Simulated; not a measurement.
How long does CCSD(T) take for C2H7GeIn?

C2H7GeIn has 11 atoms, and is taken here as neutral and with spin multiplicity 1. A run at the CCSD(T)/def2-SVP level (121 basis functions) took 48 s, on 2 threads of an Intel Xeon at 2.5 GHz (Skylake/Cascade Lake).

Neighbour distances include: In–Ge 2.98 Å, Ge–C 2.09 Å, C–C 1.53 Å, Ge–H 1.68 to 1.69 Å. Single points, run with an electronic-structure code. Settings: core potential. Hardware for each run: 2 threads of an Intel Xeon at 2.5 GHz (Skylake/Cascade Lake).

Method   Basis                       Energy (hartree)  Correlation energy (hartree)  Wall time  Notes
MP2      def2-TZVPP (258 functions)  −2345.29691       −0.90193                      28 s       15 frozen orbitals
CCSD(T)  def2-SVP (121 functions)    −2344.71536       −0.67572                      48 s       15 frozen orbitals

No ratio is drawn from the two times, since the runs differ in settings.

Another geometry was used too. Neighbour distances include: In–Ge 3.08 Å, Ge–C 2.09 Å, C–C 1.53 Å, Ge–H 1.80 Å. Single point, computed with an electronic-structure code. Settings: def2-SVP (121 functions); no search from other starts; core potential. r²SCAN-D4 took 6.3 s on 2 threads of an Intel Xeon at 2.5 GHz (Skylake/Cascade Lake). Result: energy −2347.23463 hartree.

The CCSD(T)/def2-SVP run was launched with:
    dft run input.yaml --threads 2 --pin off --max-ram 4350MiB --events-out events.jsonl --progress --plain --runs-dir runs

Times are wall-clock times, each measured once on a host shared with other jobs, which makes it rough. The times of the program are those of a development build of December 2026. Unless noted, its times include a search for a lower state from other starts. Results belong to these settings; their convergence is not shown here.
